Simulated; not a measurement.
What PBE and CCSD(T) cost for SnH6O

SnH6O has 8 atoms, and is taken here as neutral and with spin multiplicity 1. A run at the CCSD(T)/def2-TZVPP level (165 basis functions) needed 52 s, on 2 threads of an Arm Neoverse V1. Every run below took under a minute.

Neighbour distances: Sn–O 2.18 Å, Sn–H 1.70 to 2.10 Å, O–H 0.96 to 1.19 Å. The geometry comes from a search for a transition state. Single points, run with an electronic-structure code. Settings: core potential. Each one ran with 2 threads of an Arm Neoverse V1.

Method     Basis                       Energy (hartree)  Correlation energy (hartree)  HOMO–LUMO gap (eV)  Wall time  Notes
BLYP-D4    def2-TZVPP (165 functions)  −293.00310        –                             –                   2.0 s
PBE-D4     def2-TZVPP (165 functions)  −292.98402        –                             –                   1.8 s
B97M-V     def2-TZVPP (165 functions)  −293.05791        –                             –                   7.5 s
r²SCAN-D4  def2-TZVPP (165 functions)  −293.11532        –                             –                   4.0 s
B3LYP-D4   def2-TZVPP (165 functions)  −293.16229        –                             –                   2.5 s
PBE0-D4    def2-TZVPP (165 functions)  −292.99354        –                             6.64                2.7 s
ωB97M-V    def2-TZVPP (165 functions)  −292.97419        –                             –                   8.0 s
PBE-QIDH   def2-TZVPP (165 functions)  −292.78276        –                             –                   4.4 s      5 frozen orbitals
MP2        def2-QZVPP (319 functions)  −292.49960        −0.86884                      –                   13 s       5 frozen orbitals
RPA@PBE    def2-TZVPP (165 functions)  −292.57325        −0.99204                      –                   4.4 s      5 frozen orbitals
CCSD(T)    def2-TZVPP (165 functions)  −292.29595        −0.67186                      –                   52 s       5 frozen orbitals

At the same numerical settings on the same kind of machine, PBE-QIDH/def2-TZVPP took about 2.5 times as long as PBE-D4/def2-TZVPP, RPA@PBE/def2-TZVPP about 2.5 times and CCSD(T)/def2-TZVPP about 30 times. No ratio to PBE-D4/def2-TZVPP is drawn for MP2/def2-QZVPP, since the runs differ in settings.

The CCSD(T)/def2-TZVPP run was launched with:
    dft run in.yaml --threads 2 --pin off --events-out ev --progress --plain --max-ram 4352MiB

Times are wall-clock times, each measured once on a host shared with other jobs, which makes it rough. The times of the program are those of a development build of December 2026. Unless noted, its times include a search for a lower state from other starts. The results hold for the settings shown, and need not be converged.
